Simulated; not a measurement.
# How long does CCSD(T) take for C2H7GeN?

C2H7GeN (SMILES C=[N][GeH2][CH3]) has 11 atoms, and is taken here as neutral and with spin multiplicity 1. A run at the CCSD(T)/def2-TZVPP level (239 basis functions) finished in 43 s, on 4 threads of an Intel Xeon 6975P-C (Granite Rapids).

Neighbour distances include: Ge–N 1.87 Å, Ge–C 1.94 Å, C–N 1.26 Å, Ge–H 1.54 to 1.55 Å. Single points, computed with an electronic-structure code. Each one ran with 4 threads of an Intel Xeon 6975P-C (Granite Rapids).

| Method | Basis | Energy (hartree) | Correlation energy (hartree) | HOMO–LUMO gap (eV) | Dipole (D) | Wall time | Notes |
| --- | --- | --- | --- | --- | --- | --- | --- |
| PBE-D4 | def2-TZVPP (239 functions) | −2211.72020 | – | 3.87 | 1.13 | 1.4 s | also forces |
| r²SCAN-D4 | def2-TZVPP (239 functions) | −2212.12121 | – | 4.37 | 1.19 | 4.9 s | also forces |
| B3LYP-D4 | def2-TZVPP (239 functions) | −2212.27865 | – | 5.90 | 1.22 | 3.0 s | also forces |
| PBE0-D4 | def2-TZVPP (239 functions) | −2211.78883 | – | 6.38 | – | 1.7 s |  |
| ωB97X-V | def2-TZVPP (239 functions) | −2211.98055 | – | 11.12 | – | 4.1 s |  |
| B2PLYP | def2-TZVPP (239 functions) | −2211.72410 | – | – | – | 3.1 s | 12 frozen orbitals |
| MP2 | def2-QZVPP (470 functions) | −2210.81407 | −1.10202 | – | – | 16 s | 12 frozen orbitals |
| CCSD(T) | def2-TZVPP (239 functions) | −2210.53491 | −0.87115 | – | – | 43 s | 12 frozen orbitals |

On like hardware and at like settings, r²SCAN-D4/def2-TZVPP took about 3.5 times as long as PBE-D4/def2-TZVPP, and B3LYP-D4/def2-TZVPP about 2.1 times. No ratio to PBE-D4/def2-TZVPP is drawn for the other higher levels, since the runs differ in settings.

The CCSD(T)/def2-TZVPP run was launched with `dft run in.yaml --threads 4 --pin off --events-out ev --progress --plain --max-ram 10444MiB`.

Times are wall-clock times, each measured once on a host shared with other jobs, which makes it rough. The times of the program are those of a development build of December 2026. Unless noted, its times include a search for a lower state from other starts. Results belong to these settings; their convergence is not shown here.
